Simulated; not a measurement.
The cost of calculations on B2SiH

B2SiH has 4 atoms, and is taken here with a charge of +1 and with spin multiplicity 3, which need not be its ground state. A run at the CCSDT(Q)/cc-pVTZ level (108 basis functions) finished in 48 s, on one NVIDIA H100 GPU and 2 threads of an AMD EPYC 7R13 (Zen 3). Every run below took under a minute.

Neighbour distances: B–Si 2.00 Å, B–B 1.58 Å, B–H 1.21 Å. Single points, run with an electronic-structure code.

Method     Basis                    Energy (hartree)  Correlation energy (hartree)  Wall time  Hardware                                            Notes
PBE        cc-pVTZ (108 functions)  −339.06413        –                             13 s       1 × NVIDIA H100 + 2 threads, AMD EPYC 7R13 (Zen 3)  unrestricted
r²SCAN     cc-pVTZ (108 functions)  −339.23180        –                             11 s       1 × NVIDIA H100 + 2 threads, AMD EPYC 7R13 (Zen 3)  unrestricted; also forces
HF         cc-pVTZ (108 functions)  −338.44561        –                             10 s       1 thread, AMD EPYC 7R13 (Zen 3)                     unrestricted
B3LYP      cc-pVTZ (108 functions)  −339.32168        –                             4.6 s      1 × NVIDIA H100 + 2 threads, AMD EPYC 7R13 (Zen 3)  unrestricted
CAM-B3LYP  cc-pVTZ (108 functions)  −339.25269        –                             6.5 s      1 × NVIDIA H100 + 2 threads, AMD EPYC 7R13 (Zen 3)  unrestricted
ωB97M-V    cc-pVTZ (108 functions)  −339.24920        –                             7.0 s      1 × NVIDIA H100 + 2 threads, AMD EPYC 7R13 (Zen 3)  unrestricted; also forces
B2PLYP     cc-pVTZ (108 functions)  −339.12007        –                             10 s       1 × NVIDIA H100 + 2 threads, AMD EPYC 7R13 (Zen 3)  7 frozen orbitals; unrestricted
MP2        STO-3G (20 functions)    −334.61298        −0.07757                      0.51 s     1 thread, Arm Neoverse V2                           7 frozen orbitals; unrestricted; also forces
RPA@PBE    cc-pVTZ (108 functions)  −338.86037        −0.45183                      7.0 s      1 × NVIDIA H100 + 2 threads, AMD EPYC 7R13 (Zen 3)  7 frozen orbitals; unrestricted
CCSD(T)    cc-pVDZ (51 functions)   −339.20373        −0.22310                      7.0 s      1 thread, Arm Neoverse V2                           7 frozen orbitals; restricted open-shell; scalar-relativistic
CCSDT(Q)   cc-pVTZ (108 functions)  −338.70555        −0.26362                      48 s       1 × NVIDIA H100 + 2 threads, AMD EPYC 7R13 (Zen 3)  7 frozen orbitals; restricted open-shell

No ratio to PBE/cc-pVTZ is drawn for the higher levels, because of different hardware or settings or searches for a lower state. ⟨S²⟩ of the unrestricted determinant reaches 2.22, against 2.00 for a pure spin state. The T1 diagnostic reaches 0.047, so coupled cluster is less dependable here than usual.

The CCSDT(Q)/cc-pVTZ run was launched with:
    dft run in.yaml --threads 2 --pin off --events-out ev --progress --plain --max-ram 24576MiB --backend cuda --devices 0, --max-vram 18GiB

Each time is the wall time of a single run on a shared host, where other jobs can slow it. Other jobs may have used the GPU too. The times of the program are those of a development build of December 2026. Unless noted, its times include a search for a lower state from other starts. The results hold for the settings shown, and need not be converged.
